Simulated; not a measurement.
# Timings for C4H6N2SeSi: r²SCAN, CCSD(T) and more

C4H6N2SeSi (SMILES N#CCC(C#N)[SiH2][SeH]) has 14 atoms, and is taken here as neutral and with spin multiplicity 1. A run at the CCSD(T)/def2-SVP level (164 basis functions) finished in 1.7 min, on 2 threads of an Intel Xeon at 2.7 GHz. Every run below took under five minutes.

Neighbour distances include: Si–Se 2.29 Å, Si–C 1.93 Å, C–N 1.16 Å, C–C 1.46 to 1.55 Å. Single points, computed with an electronic-structure code. Each run used 2 threads of an Intel Xeon at 2.7 GHz.

| Method | Basis | Energy (hartree) | Correlation energy (hartree) | Wall time | Notes |
| --- | --- | --- | --- | --- | --- |
| MP2 | def2-TZVPP (360 functions) | −2954.16822 | −1.40495 | 29 s | 20 frozen orbitals |
| CCSD(T) | def2-SVP (164 functions) | −2953.32093 | −1.25970 | 1.7 min | 20 frozen orbitals |

No ratio is drawn from the two times, since the runs differ in settings.

Another geometry was used too. Neighbour distances include: Si–Se 2.27 Å, Si–C 1.94 Å, C–N 1.14 Å, C–C 1.43 to 1.54 Å. Single point, computed with an electronic-structure code. Settings: def2-SVP (164 functions); no search from other starts. r²SCAN-D4 took 4.5 s on 2 threads of an Intel Xeon at 2.7 GHz. Result: energy −2955.80608 hartree, HOMO–LUMO gap 5.66 eV.

The CCSD(T)/def2-SVP run was launched with `dft run input.yaml --threads 2 --pin off --max-ram 5220MiB --events-out events.jsonl --progress --plain --runs-dir runs`.

Times are wall-clock times, each measured once on a host shared with other jobs, which makes it rough. The times of the program are those of a development build of December 2026. Unless noted, its times include a search for a lower state from other starts. Results belong to these settings; their convergence is not shown here.
